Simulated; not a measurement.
# How long does MP2 take for CH4NO?

CH4NO has 7 atoms, and is taken here with a charge of −1 and with spin multiplicity 1. A run at the MP2/def2-QZVPPD level (321 basis functions) took 23 s, on 4 threads of an AMD EPYC (Zen 3).

Neighbour distances: C–O 1.33 Å, C–N 1.44 Å, N–H 1.01 Å, C–H 1.11 to 1.12 Å. Single points, computed with an electronic-structure code. Each run used 4 threads of an AMD EPYC (Zen 3).

| Method | Basis | Energy (hartree) | Correlation energy (hartree) | Wall time | Notes |
| --- | --- | --- | --- | --- | --- |
| PBE-D4 | def2-TZVPPD | −170.34471 | – | 3.9 s |  |
| r²SCAN-D4 | def2-TZVPPD | −170.44093 | – | 5.2 s |  |
| B3LYP-D4 | def2-TZVPPD | −170.54821 | – | 4.8 s |  |
| PBE0-D4 | def2-TZVPPD | −170.34299 | – | 4.5 s |  |
| ωB97M-V | def2-TZVPPD | −170.46599 | – | 11 s |  |
| B2PLYP | def2-TZVPPD | −170.40663 | – | 10 s | 3 frozen orbitals |
| MP2 | def2-QZVPPD (321 functions) | −170.22439 | −0.70120 | 23 s | 3 frozen orbitals |
| CCSD(T) | def2-TZVPPD | −170.21361 | −0.69768 | 60 s | 3 frozen orbitals |

With matching settings and hardware, ωB97M-V/def2-TZVPPD took about 2.2 times as long as r²SCAN-D4/def2-TZVPPD, and CCSD(T)/def2-TZVPPD about 12 times. No ratio to r²SCAN-D4/def2-TZVPPD is drawn for PBE0-D4/def2-TZVPPD, B2PLYP/def2-TZVPPD or MP2/def2-QZVPPD, because of different settings or possibly different loads on the hosts.

The MP2/def2-QZVPPD run was launched with `dft run input.yaml --threads 4 --pin off --max-ram 10240MiB --backend cpu --events-out ev --progress --plain --runs-dir out`.

Each time is the wall time of a single run on a host shared with other jobs, which makes it rough. The times of the program are those of a development build of December 2026. Unless noted, its times include a search for a lower state from other starts. The results hold for the settings shown, and need not be converged.
